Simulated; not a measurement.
# The cost of calculations on VTe2

VTe2 has 3 atoms, and is taken here with a charge of +1 and with spin multiplicity 3, which need not be its ground state. A run at the PBE0-D4/def2-TZVP level (145 basis functions) finished in 21 s, on 4 threads of an Arm Neoverse V1. Every run below took under a minute.

Neighbour distances: Te–Te 2.76 Å, V–Te 2.57 Å. Single points, computed with an electronic-structure code. Settings: def2-TZVP (145 functions); unrestricted; no search from other starts; core potential. Each run used 4 threads of an Arm Neoverse V1.

| Method | Energy (hartree) | Wall time | Notes |
| --- | --- | --- | --- |
| PBE-D4 | −1479.62095 | 3.3 s | started from an earlier run |
| r²SCAN-D4 | −1480.03122 | 17 s | started from an earlier run |
| PBE0-D4 | −1479.66033 | 21 s |  |

No ratio to PBE-D4 is drawn for r²SCAN-D4 or PBE0-D4, because of different settings or a start from an earlier run. ⟨S²⟩ of the unrestricted determinant reaches 2.95, against 2.00 for a pure spin state.

The PBE0-D4 run was launched with `dft run in.yaml --threads 4 --pin off --events-out ev --progress --plain --max-ram 3916MiB`.

Times are wall-clock times, each measured once on a host shared with other jobs, which makes it rough. The program was a development build of December 2026, and later builds may differ in speed. Results belong to these settings; their convergence is not shown here.
